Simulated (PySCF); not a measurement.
# How long does B2PLYP take for CdN2H6Cl2?

CdN2H6Cl2 (SMILES [NH3]->[Cd](<-[NH3])([Cl])[Cl]) has 11 atoms, and is taken here as neutral and with spin multiplicity 1. A run at the B2PLYP/3-21G level (92 basis functions) needed 29 s in PySCF, on 1 thread of an Intel Xeon at 2.7 GHz. Every run below took under five minutes.

Neighbour distances: Cd–Cl 2.31 Å, Cd–N 2.47 Å, N–H 1.02 Å. Single points, run with PySCF 2.14.0. Each one ran with 1 thread of an Intel Xeon at 2.7 GHz.
- HF (def2-SVP, 125 functions; core potential; also forces): 21 s; energy −1197.97760 hartree, HOMO–LUMO gap 11.20 eV, dipole 6.25 D
- CAM-B3LYP (def2-SVP, 125 functions; core potential; also forces): 1.8 min; energy −1200.92459 hartree, HOMO–LUMO gap 7.54 eV, dipole 5.19 D
- M06-2X (def2-SVP, 125 functions; core potential; also forces): 97 s; energy −1200.83848 hartree, HOMO–LUMO gap 7.35 eV, dipole 5.54 D
- PBE0 (def2-SVP, 125 functions; core potential; also forces): 81 s; energy −1200.54868 hartree, HOMO–LUMO gap 5.41 eV, dipole 5.20 D
- B2PLYP (3-21G, 92 functions; 26 frozen orbitals): 29 s; energy −6469.80076 hartree

On like hardware and at like settings, PBE0/def2-SVP took about 3.9 times as long as HF/def2-SVP. No ratio to HF/def2-SVP is drawn for B2PLYP/3-21G, since the runs differ in settings.

The B2PLYP/3-21G run was launched with `OMP_NUM_THREADS=1 python input.py`.

Times are wall-clock times, each measured once on a shared host, where other jobs can slow it. Results belong to these settings; their convergence is not shown here.
